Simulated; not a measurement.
# Si2NH5F at 2 levels of theory: results, times and hardware

Si2NH5F (SMILES F[SiH]1[NH2+][SiH2]1) has 9 atoms, and is taken here with a charge of +1 and with spin multiplicity 1. A run at the r²SCAN-D4/def2-SVP level (89 basis functions) needed 2.4 s, on 1 thread of an Intel Xeon Platinum 8259CL (Cascade Lake). Every run below took under ten seconds.

Neighbour distances include: Si–Si 2.29 Å, Si–F 1.59 Å, Si–N 1.91 to 1.93 Å, Si–H 1.44 to 1.46 Å. Single points, run with an electronic-structure code. Hardware for each run: 1 thread of an Intel Xeon Platinum 8259CL (Cascade Lake).
- r²SCAN-D4 (def2-SVP, 89 functions; no search from other starts): 2.4 s; energy −735.94324 hartree, HOMO–LUMO gap 5.36 eV
- HF (STO-3G, 33 functions): 0.28 s; energy −725.76649 hartree

No ratio is drawn from the two times, since the runs differ in settings.

The r²SCAN-D4/def2-SVP run was launched with `dft run input.yaml --threads 1 --pin off --max-ram 2610MiB --events-out events.jsonl --progress --plain --runs-dir runs`.

Times are wall-clock times, each measured once on a host shared with other jobs, which makes it rough. The program was a development build of December 2026, and later builds may differ in speed. Unless noted, its times include a search for a lower state from other starts. Results belong to these settings; their convergence is not shown here.
